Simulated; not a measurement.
# Timings for C4H5BOSe: r²SCAN, CCSD(T) and more

C4H5BOSe (SMILES Bc1c[se]cc1O) has 12 atoms, and is taken here as neutral and with spin multiplicity 1. A run at the CCSD(T)/def2-SVP level (141 basis functions) needed 2.2 min, on 2 threads of an AMD EPYC (Zen 3). Every run below took under five minutes.

Neighbour distances include: C–Se 1.84 to 1.87 Å, C–O 1.35 Å, C–C 1.37 to 1.45 Å, B–C 1.53 Å. Single points, computed with an electronic-structure code. Each run used 2 threads of an AMD EPYC (Zen 3).
- MP2 (def2-TZVPP, 304 functions; 15 frozen orbitals): 41 s; energy −2655.06612 hartree, correlation energy −1.24046 hartree
- CCSD(T) (def2-SVP, 141 functions; 15 frozen orbitals): 2.2 min; energy −2654.33445 hartree, correlation energy −1.09725 hartree

No ratio is drawn from the two times, since the runs differ in settings.

Another geometry was used too. Neighbour distances include: C–Se 1.84 to 1.86 Å, C–O 1.35 Å, C–C 1.36 to 1.44 Å, B–C 1.53 Å. Single point, run with an electronic-structure code. Settings: def2-SVP (141 functions); no search from other starts. r²SCAN-D4 took 7.5 s on 2 threads of an AMD EPYC (Zen 3). Result: energy −2656.38965 hartree, HOMO–LUMO gap 3.12 eV.

The CCSD(T)/def2-SVP run was launched with `dft run input.yaml --threads 2 --pin off --max-ram 5220MiB --events-out events.jsonl --progress --plain --runs-dir runs`.

Times are wall-clock times, each measured once on a shared host, where other jobs can slow it. The times of the program are those of a development build of December 2026. Unless noted, its times include a search for a lower state from other starts. The results hold for the settings shown, and need not be converged.
